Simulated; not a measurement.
# The cost of calculations on BeBNH2IF

BeBNH2IF has 7 atoms, and is taken here as neutral and with spin multiplicity 1. A run at the r²SCAN-D4/def2-SVP level (87 basis functions) finished in 7.3 s, on 1 thread of an AMD EPYC (Zen 3). Every run below took under ten seconds.

Neighbour distances include: B–I 2.04 Å, Be–I 2.57 Å, Be–F 1.40 Å, B–N 1.24 Å. Single points, run with an electronic-structure code. Each one ran with 1 thread of an AMD EPYC (Zen 3).
- r²SCAN-D4 (def2-SVP, 87 functions; no search from other starts; core potential): 7.3 s; energy −493.02549 hartree
- HF (STO-3G, 49 functions): 5.8 s; energy −7042.51958 hartree

No cost ratio is given, since the runs differ in settings. A busy host probably lengthened the runs of r²SCAN-D4/def2-SVP and HF/STO-3G.

The r²SCAN-D4/def2-SVP run was launched with `dft run input.yaml --threads 1 --pin off --max-ram 2610MiB --events-out events.jsonl --progress --plain --runs-dir runs`.

Each time is the wall time of a single run on a host shared with other jobs, which makes it rough. The times of the program are those of a development build of December 2026. Unless noted, its times include a search for a lower state from other starts. Results belong to these settings; their convergence is not shown here.
